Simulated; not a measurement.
How long does r²SCAN take for C3H8AlK?

C3H8AlK has 13 atoms, and is taken here as neutral and with spin multiplicity 1. A run at the r²SCAN-D4/def2-SVP level (124 basis functions) finished in 6.0 s, on 2 threads of an Arm Neoverse N1.

Neighbour distances include: K–Al 3.07 Å, K–C 2.85 to 2.99 Å, Al–C 1.97 to 2.02 Å, C–C 1.53 to 1.59 Å. Single points, computed with an electronic-structure code. Each one ran with 2 threads of an Arm Neoverse N1.

Method     Basis                     Energy (hartree)  Wall time  Notes
r²SCAN-D4  def2-SVP (124 functions)  −961.07136        6.0 s      no search from other starts
HF         STO-3G (45 functions)     −948.88433        0.38 s

No cost ratio is given, since the runs differ in settings.

The r²SCAN-D4/def2-SVP run was launched with:
    dft run input.yaml --threads 2 --pin off --max-ram 4350MiB --events-out events.jsonl --progress --plain --runs-dir runs

Each time is the wall time of a single run on a shared host, where other jobs can slow it. The times of the program are those of a development build of December 2026. Unless noted, its times include a search for a lower state from other starts. Results belong to these settings; their convergence is not shown here.
